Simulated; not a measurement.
C11H23HfN3: results and run times by method

C11H23HfN3 has 38 atoms, and is taken here as neutral and with spin multiplicity 1. A run at the RPA@PBE/def2-TZVP level (612 basis functions) finished in 9.0 s, on one NVIDIA H100 GPU and 2 threads of an AMD EPYC 7R13 (Zen 3), building on an earlier run. Every run below took under ten seconds.

Neighbour distances include: Hf–N 2.07 to 2.08 Å, Hf–C 2.56 to 3.08 Å, C–N 1.45 to 1.46 Å, C–C 1.42 to 1.43 Å. Single points, run with an electronic-structure code. Settings: def2-TZVP (612 functions); no search from other starts; core potential. Each one ran with one NVIDIA H100 GPU and 2 threads of an AMD EPYC 7R13 (Zen 3).

Method           Energy (hartree)  Correlation energy (hartree)  HOMO–LUMO gap (eV)  Dipole (D)  Wall time  Notes
PBE-D4           −644.87169        –                             3.47                0.09        4.5 s      density fitting; started from an earlier run; also forces
revPBE-D4        −645.57733        –                             3.52                –           3.1 s      density fitting; started from an earlier run
r²SCAN-D4        −645.28867        –                             3.84                –           4.2 s      density fitting; started from an earlier run
HF               −641.03887        –                             11.23               –           2.6 s      density fitting; started from an earlier run
PBE0-D3(BJ)-ATM  −644.90817        –                             –                   0.27        4.8 s      density fitting; also forces
ωB97X-V          −645.42116        –                             9.82                –           6.0 s      density fitting; started from an earlier run
MP2              −643.82453        −2.78547                      –                   –           6.0 s      14 frozen orbitals; started from an earlier run
RPA@PBE          −645.30910        −4.43701                      –                   –           9.0 s      14 frozen orbitals; started from an earlier run

No ratio to PBE-D4 is drawn for the higher levels, since the runs differ in settings.

The RPA@PBE run was launched with:
    dft run in.yaml --threads 2 --pin off --events-out ev --progress --plain --max-ram 22528MiB --backend cuda --devices 0, --max-vram 18GiB

Each time is the wall time of a single run on a host shared with other jobs, which makes it rough. Other jobs may have used the GPU too. The program was a development build of December 2026, and later builds may differ in speed. Results belong to these settings; their convergence is not shown here.
